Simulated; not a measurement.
# What PBE and r²SCAN cost for SiTe7

The system is a crystal of composition SiTe7. A run at the r²SCAN level (8 atoms, 6×6×6 k mesh) took 74 s, on 1 thread of an Intel Xeon Platinum 8259CL (Cascade Lake).

Cell: 8 atoms, space group R3m, edges of 6.368 Å, angles of 87.3°, 32.18 Å³ per atom. Single points with forces and stress, computed with an electronic-structure code. Settings: no spin polarisation. Hardware for each run: 1 thread of an Intel Xeon Platinum 8259CL (Cascade Lake).
- PBE (plane waves to 420 eV with PAW; 3×3×3 mesh): 8.8 s; no gap, pressure −0.1 GPa, largest force 0.117 eV/Å
- r²SCAN (plane waves to 500 eV with PAW; 6×6×6 mesh): 74 s; no gap, pressure −0.6 GPa, largest force 0.160 eV/Å

No cost ratio is given, since the runs differ in settings.

The r²SCAN run was launched with `dft run input.yaml --threads 1 --pin off --max-ram 2560MiB --backend cpu --events-out ev --progress --plain --runs-dir out`.

Times are wall-clock times, each measured once on a shared host, where other jobs can slow it. The program was a development build of December 2026, and later builds may differ in speed. Results belong to these settings; their convergence is not shown here.
